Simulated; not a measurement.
InSiNH5Cl: results and run times by method

InSiNH5Cl (SMILES N[SiH](Cl)[InH2]) has 9 atoms, and is taken here as neutral and with spin multiplicity 1. A run at the CCSD(T)/def2-TZVPP level (235 basis functions) needed 2.4 min, on 4 threads of an Arm Neoverse V1.

Neighbour distances include: In–Si 2.57 Å, Si–Cl 2.10 Å, Si–N 1.71 Å, In–H 1.73 Å. Single points, computed with an electronic-structure code. Each run used 4 threads of an Arm Neoverse V1.

Method     Basis                         Energy (hartree)  Correlation energy (hartree)  HOMO–LUMO gap (eV)  Dipole (D)  Wall time  Notes
LDA        def2-TZVPP (235 functions)    −994.25329        –                             3.12                –           1.4 s      core potential
BLYP-D4    def2-TZVPP (235 functions)    −997.63710        –                             3.20                –           2.4 s      core potential
B97M-V     def2-TZVPP (235 functions)    −997.50191        –                             3.57                –           9.5 s      core potential
r²SCAN-D4  def2-TZVPP (235 functions)    −997.68323        –                             3.74                2.08        5.5 s      core potential; also forces
HF         ANO-RCC-VTZP (236 functions)  −6686.16790       –                             –                   2.12        20 s       also forces
BHLYP-D4   def2-TZVPP (235 functions)    −997.59720        –                             6.71                –           3.7 s      core potential
HSE06-D4   def2-TZVPP (235 functions)    −997.34727        –                             4.32                –           3.9 s      core potential
PBE0-D4    def2-TZVPP (235 functions)    −997.36656        –                             5.06                –           3.5 s      core potential
B2PLYP     def2-TZVPP (235 functions)    −997.18528        –                             –                   –           6.0 s      15 frozen orbitals; core potential
MP2        def2-QZVPP (429 functions)    −996.19433        −1.05052                      –                   –           19 s       15 frozen orbitals; core potential
RPA@PBE    def2-TZVPP (235 functions)    −996.36975        −1.31357                      –                   –           6.0 s      15 frozen orbitals; core potential
CCSD(T)    def2-TZVPP (235 functions)    −996.00580        −0.88810                      –                   –           2.4 min    15 frozen orbitals; core potential

With matching settings and hardware, B2PLYP/def2-TZVPP took about 4.5 times as long as LDA/def2-TZVPP, RPA@PBE/def2-TZVPP about 4.5 times and CCSD(T)/def2-TZVPP about 110 times. No ratio to LDA/def2-TZVPP is drawn for r²SCAN-D4/def2-TZVPP or MP2/def2-QZVPP, since the runs differ in settings.

The CCSD(T)/def2-TZVPP run was launched with:
    dft run in.yaml --threads 4 --pin off --events-out ev --progress --plain --max-ram 10444MiB

Times are wall-clock times, each measured once on a shared host, where other jobs can slow it. The program was a development build of December 2026, and later builds may differ in speed. Unless noted, its times include a search for a lower state from other starts. Results belong to these settings; their convergence is not shown here.
